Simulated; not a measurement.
C8H18W: results and run times by method

C8H18W has 27 atoms, and is taken here as neutral and with spin multiplicity 3, which need not be its ground state. A run at the PBE0-D4/def2-TZVP level (396 basis functions) took 6.3 min, on 4 threads of an Arm Neoverse V2.

Neighbour distances: W–C 1.77 to 2.12 Å, C–C 1.49 to 1.55 Å, C–H 1.11 to 1.12 Å. Single points, run with an electronic-structure code. Settings: def2-TZVP (396 functions); unrestricted; no search from other starts; core potential. Hardware for each run: 4 threads of an Arm Neoverse V2.

Method     Energy (hartree)  Wall time  Notes
PBE-D4     −382.37467        42 s       started from an earlier run
r²SCAN-D4  −382.60689        92 s       started from an earlier run
PBE0-D4    −382.37059        6.3 min

No ratio to PBE-D4 is drawn for r²SCAN-D4 or PBE0-D4, because of different settings or a start from an earlier run.

The PBE0-D4 run was launched with:
    dft run in.yaml --threads 4 --pin off --events-out ev --progress --plain --max-ram 6963MiB

Times are wall-clock times, each measured once on a host shared with other jobs, which makes it rough. The times of the program are those of a development build of December 2026. The results hold for the settings shown, and need not be converged.
